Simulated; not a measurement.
# C6H7NO at 3 levels of theory: results, times and hardware

C6H7NO (SMILES Cc1cccn1C=O) has 15 atoms, and is taken here as neutral and with spin multiplicity 1. A run at the CCSD(T)/def2-SVP level (147 basis functions) took 1.7 min, on 2 threads of an Intel Xeon at 2.5 GHz (Skylake/Cascade Lake).

Neighbour distances: C–O 1.20 Å, C–N 1.39 to 1.41 Å, C–C 1.37 to 1.49 Å, C–H 1.09 to 1.12 Å. Single points, computed with an electronic-structure code. Each run used 2 threads of an Intel Xeon at 2.5 GHz (Skylake/Cascade Lake).

| Method | Basis | Energy (hartree) | Correlation energy (hartree) | Wall time | Notes |
| --- | --- | --- | --- | --- | --- |
| MP2 | def2-TZVPP (346 functions) | −362.11518 | −1.39340 | 43 s | 8 frozen orbitals |
| CCSD(T) | def2-SVP (147 functions) | −361.54896 | −1.23038 | 1.7 min | 8 frozen orbitals |

No cost ratio is given, since the runs differ in settings.

Another geometry was used too. Neighbour distances: C–O 1.20 Å, C–N 1.37 to 1.39 Å, C–C 1.35 to 1.48 Å, C–H 1.07 to 1.11 Å. Single point, run with an electronic-structure code. Settings: def2-SVP (147 functions); no search from other starts. r²SCAN-D4 took 6.6 s on 2 threads of an Intel Xeon at 2.5 GHz (Skylake/Cascade Lake). Result: energy −362.35370 hartree, HOMO–LUMO gap 3.82 eV.

The CCSD(T)/def2-SVP run was launched with `dft run input.yaml --threads 2 --pin off --max-ram 5220MiB --events-out events.jsonl --progress --plain --runs-dir runs`.

Each time is the wall time of a single run on a host shared with other jobs, which makes it rough. The program was a development build of December 2026, and later builds may differ in speed. Unless noted, its times include a search for a lower state from other starts. Results belong to these settings; their convergence is not shown here.
